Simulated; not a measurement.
# Cu3F3: results and run times by method

Cu3F3 has 6 atoms, and is taken here as neutral and with spin multiplicity 3, which need not be its ground state. A run at the CCSD(T)/def2-SVP level (135 basis functions) needed 2.4 min, on 4 threads of an Arm Neoverse V1, building on an earlier run. Every run below took under five minutes.

Neighbour distances: Cu–Cu 2.43 to 2.49 Å, Cu–F 1.91 to 1.94 Å. Single points, run with an electronic-structure code. Settings: unrestricted; no search from other starts. Each one ran with 4 threads of an Arm Neoverse V1.

| Method | Basis | Energy (hartree) | Correlation energy (hartree) | Wall time | Notes |
| --- | --- | --- | --- | --- | --- |
| LDA | def2-TZVP (228 functions) | −5211.16993 | – | 13 s | started from an earlier run |
| PBE-D4 | def2-TZVP (228 functions) | −5220.32804 | – | 19 s | started from an earlier run |
| r²SCAN-D4 | def2-TZVP (228 functions) | −5221.17649 | – | 40 s | started from an earlier run |
| HF | 6-31G (108 functions) | −5214.34913 | – | 6.5 s |  |
| B3LYP-D4 | 6-31G (108 functions) | −5220.39605 | – | 12 s |  |
| HSE06-D4 | def2-TZVP (228 functions) | −5220.26393 | – | 20 s | started from an earlier run |
| PBE0-D4 | def2-TZVP (228 functions) | −5220.28430 | – | 26 s | started from an earlier run |
| MP2 | def2-TZVP (228 functions) | −5217.31130 | −1.98031 | 21 s | 30 frozen orbitals; started from an earlier run |
| CCSD(T) | def2-SVP (135 functions) | −5215.68552 | −1.41282 | 2.4 min | 30 frozen orbitals; started from an earlier run |

With matching settings and hardware, B3LYP-D4/6-31G took about 1.8 times as long as HF/6-31G. No ratio to HF/6-31G is drawn for the other higher levels, since the runs differ in settings. ⟨S²⟩ of the unrestricted determinant reaches 2.28, against 2.00 for a pure spin state.

The CCSD(T)/def2-SVP run was launched with `dft run in.yaml --threads 4 --pin off --events-out ev --progress --plain --max-ram 4787MiB`.

Times are wall-clock times, each measured once on a shared host, where other jobs can slow it. The times of the program are those of a development build of December 2026. Results belong to these settings; their convergence is not shown here.
